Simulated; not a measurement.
# Timings for CH6GeO4: LDA, CCSD(T) and more

CH6GeO4 (SMILES C[O][Ge]([OH])([OH])[OH]) has 12 atoms, and is taken here as neutral and with spin multiplicity 1. A run at the CCSD(T)/def2-SVP level (132 basis functions) needed 7.5 s, on 4 threads of an AMD EPYC 9R45 (Zen 5). Every run below took under ten seconds.

Neighbour distances: Ge–O 1.75 to 1.76 Å, C–O 1.41 Å, O–H 0.96 Å, C–H 1.09 to 1.10 Å. Single points, computed with an electronic-structure code. Each run used 4 threads of an AMD EPYC 9R45 (Zen 5).

| Method | Basis | Energy (hartree) | Correlation energy (hartree) | HOMO–LUMO gap (eV) | Dipole (D) | Wall time | Notes |
| --- | --- | --- | --- | --- | --- | --- | --- |
| LDA | def2-TZVPP (287 functions) | −2414.18974 | – | 5.29 | – | 0.65 s |  |
| BLYP-D4 | def2-TZVPP (287 functions) | −2419.87726 | – | 5.30 | – | 1.1 s |  |
| B97M-V | def2-TZVPP (287 functions) | −2419.39293 | – | 6.13 | – | 5.5 s |  |
| r²SCAN-D4 | def2-TZVPP (287 functions) | −2419.70081 | – | 6.24 | 0.23 | 3.1 s | also forces |
| BHLYP-D4 | def2-TZVPP (287 functions) | −2419.69221 | – | 10.44 | – | 1.8 s |  |
| HSE06-D4 | def2-TZVPP (287 functions) | −2419.23523 | – | 7.26 | – | 1.8 s |  |
| PBE0-D4 | def2-TZVPP (287 functions) | −2419.25049 | – | 8.04 | – | 2.3 s |  |
| B2PLYP | def2-TZVPP (287 functions) | −2419.28420 | – | – | – | 3.0 s | 14 frozen orbitals |
| MP2 | def2-TZVPP (287 functions) | −2417.83222 | −1.38510 | – | – | 2.1 s | 14 frozen orbitals |
| RPA@PBE | def2-TZVPP (287 functions) | −2418.47037 | −2.11445 | – | – | 2.7 s | 14 frozen orbitals |
| CCSD(T) | def2-SVP (132 functions) | −2416.90856 | −1.16691 | – | – | 7.5 s | 14 frozen orbitals |

With matching settings and hardware, B2PLYP/def2-TZVPP took about 2.6 times as long as BLYP-D4/def2-TZVPP, MP2/def2-TZVPP about 1.9 times and RPA@PBE/def2-TZVPP about 2.3 times. No ratio to BLYP-D4/def2-TZVPP is drawn for r²SCAN-D4/def2-TZVPP or CCSD(T)/def2-SVP, since the runs differ in settings.

The CCSD(T)/def2-SVP run was launched with `dft run in.yaml --threads 4 --pin off --events-out ev --progress --plain --max-ram 11315MiB`.

Times are wall-clock times, each measured once on a host shared with other jobs, which makes it rough. The program was a development build of December 2026, and later builds may differ in speed. Unless noted, its times include a search for a lower state from other starts. Results belong to these settings; their convergence is not shown here.
